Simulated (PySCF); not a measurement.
# How long does PBE0 take for C7H12Ge?

C7H12Ge (SMILES CC#CC1C[CH2][GeH2][CH2]1) has 20 atoms, and is taken here as neutral and with spin multiplicity 1. An NMR calculation at the PBE0/pcSseg-1 level (220 basis functions) took 50 s in PySCF, on 1 thread of an Arm Neoverse V1. Every run below took under five minutes.

Neighbour distances: Ge–C 1.97 Å, C–C 1.21 to 1.54 Å, Ge–H 1.54 Å, C–H 1.10 to 1.11 Å. NMR calculations, computed with PySCF 2.14.0 (with in-house routines). Settings: pcSseg-1 (220 functions); density fitting. Each run used 1 thread of an Arm Neoverse V1.

| Method | Mean C shielding (ppm) | Mean H shielding (ppm) | HOMO–LUMO gap (eV) | Wall time | Notes |
| --- | --- | --- | --- | --- | --- |
| KT2 | 144.6 | 29.17 | 5.87 | 60 s |  |
| PBE0 | 144.9 | 29.36 | 8.04 | 50 s | also field gradients |

No cost ratio is given, since the runs differ in settings.

Times are wall-clock times, each measured once on a shared host, where other jobs can slow it. The results hold for the settings shown, and need not be converged.
